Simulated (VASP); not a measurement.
# How long does r²SCAN take for Mg5Zn?

The system is a crystal of composition Mg5Zn. A run at the r²SCAN level (6 atoms, 12×12×4 k mesh) needed 12 min in VASP, with 1 MPI rank on an Intel Xeon.

Cell: 6 atoms, space group P-6m2, edges of 3.111, 3.111 and 15.360 Å, angles of 90°, 90° and 120°, 21.46 Å³ per atom. Single points with forces and stress, computed with VASP 6.6.1. Settings: no spin polarisation.
- PBEsol (plane waves to 520 eV with PAW (Mg, Zn); 9×9×2 mesh): 36 s with 1 MPI rank on an Intel Xeon 6975P-C (Granite Rapids); no gap, pressure −1.1 GPa, largest force 0.081 eV/Å
- r²SCAN (plane waves to 660 eV with PAW (Mg, Zn); 12×12×4 mesh; also fields on a grid): 12 min with 1 MPI rank on an Intel Xeon; no gap, pressure −1.0 GPa, largest force 0.099 eV/Å

No ratio is drawn from the two times, since the runs differ in hardware and settings. The time of r²SCAN includes a first step with PBE, which took 2.6 min.

Each step of the r²SCAN run was launched with `mpirun -np 1 vasp_std > vasp.out`.

Times are wall-clock times, each measured once on a shared host, where other jobs can slow it. The results hold for the settings shown, and need not be converged.
